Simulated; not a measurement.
# Timings for C3H5Li: PBE, CCSD(T) and more

C3H5Li has 9 atoms, and is taken here as neutral and with spin multiplicity 1. A run at the CCSD(T)/def2-TZVPP level (182 basis functions) finished in 47 s, on 2 threads of an Arm Neoverse V1. Every run below took under a minute.

Neighbour distances: C–C 1.34 to 1.49 Å, Li–C 1.86 to 2.11 Å, C–H 1.10 to 1.11 Å, Li–H 1.88 Å. Single points, run with an electronic-structure code. Settings: def2-TZVPP (182 functions). Each one ran with 2 threads of an Arm Neoverse V1.
- PBE-D4: 1.9 s; energy −124.65206 hartree
- r²SCAN-D4: 4.4 s; energy −124.75681 hartree
- B3LYP-D4: 3.1 s; energy −124.86117 hartree
- PBE0-D4: 2.9 s; energy −124.67181 hartree, HOMO–LUMO gap 4.26 eV
- ωB97M-V: 11 s; energy −124.76494 hartree
- CCSD(T) (3 frozen orbitals): 47 s; energy −124.55544 hartree, correlation energy −0.60591 hartree

At the same numerical settings on the same kind of machine, r²SCAN-D4 took about 2.3 times as long as PBE-D4, ωB97M-V about 5.4 times and CCSD(T) about 24 times.

The CCSD(T) run was launched with `dft run in.yaml --threads 2 --pin off --events-out ev --progress --plain --max-ram 4352MiB`.

Times are wall-clock times, each measured once on a shared host, where other jobs can slow it. The program was a development build of December 2026, and later builds may differ in speed. Unless noted, its times include a search for a lower state from other starts. Results belong to these settings; their convergence is not shown here.
